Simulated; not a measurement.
# Ru16H at 3 levels of theory: results, times and hardware

The system is a supercell of composition Ru16H. A run at the r²SCAN level (17 atoms, 4×4×2 k mesh) needed 23 s, on 8 threads of an Intel Xeon Platinum 8259CL (Cascade Lake). Every run below took under a minute.

Cell: 17 atoms, edges of 5.445, 5.445 and 8.574 Å, angles of 90°, 90° and 120°, 12.95 Å³ per atom. Single points with forces, run with an electronic-structure code. Settings: a 4×4×2 k mesh; no spin polarisation. Each run used 8 threads of an Intel Xeon Platinum 8259CL (Cascade Lake).
- LDA (plane waves to 420 eV with PAW (an earlier set)): 9.6 s; no gap, largest force 0.062 eV/Å
- PBEsol (plane waves to 420 eV with PAW (an earlier set)): 10 s; no gap, largest force 0.027 eV/Å
- r²SCAN (plane waves to 500 eV with PAW (an earlier set)): 23 s; no gap, largest force 0.034 eV/Å

No ratio to LDA is drawn for r²SCAN, since the runs differ in settings.

The r²SCAN run was launched with `dft run input.yaml --threads 8 --pin off --max-ram 18841MiB --backend cpu --events-out ev --progress --plain --runs-dir out`.

Times are wall-clock times, each measured once on a shared host, where other jobs can slow it. The times of the program are those of a development build of December 2026. Results belong to these settings; their convergence is not shown here.
